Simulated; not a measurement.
# How long does r²SCAN take for TaNb2O5?

The system is a crystal of composition TaNb2O5. A run at the r²SCAN level (8 atoms, 8×8×6 k mesh) needed 6.5 min, on 1 thread of an Intel Xeon at 2.7 GHz. Every run below took under ten minutes.

Cell: 8 atoms, space group Cm, edges of 5.166, 5.166 and 6.480 Å, angles of 127.4°, 127.4° and 47.3°, 11.90 Å³ per atom. Single points with forces, stress, bands on a path, DOS, Bader charges, populations and fields on a grid, computed with an electronic-structure code. Settings: an 8×8×6 k mesh; no spin polarisation. Each run used 1 thread of an Intel Xeon at 2.7 GHz.

| Method | Basis | Gap (eV) | Pressure (GPa) | Largest force (eV/Å) | Wall time |
| --- | --- | --- | --- | --- | --- |
| PBE | PAW, 420 eV | none | 0.0 | 0.004 | 4.5 min |
| r²SCAN | PAW, 500 eV | none | −4.5 | 0.300 | 6.5 min |

No ratio is drawn from the two times, since the runs differ in settings.

The r²SCAN run was launched with `dft run input.yaml --threads 1 --pin off --max-ram 2560MiB --backend cpu --events-out ev --progress --plain --runs-dir out`.

Each time is the wall time of a single run on a shared host, where other jobs can slow it. The times of the program are those of a development build of December 2026. Results belong to these settings; their convergence is not shown here.
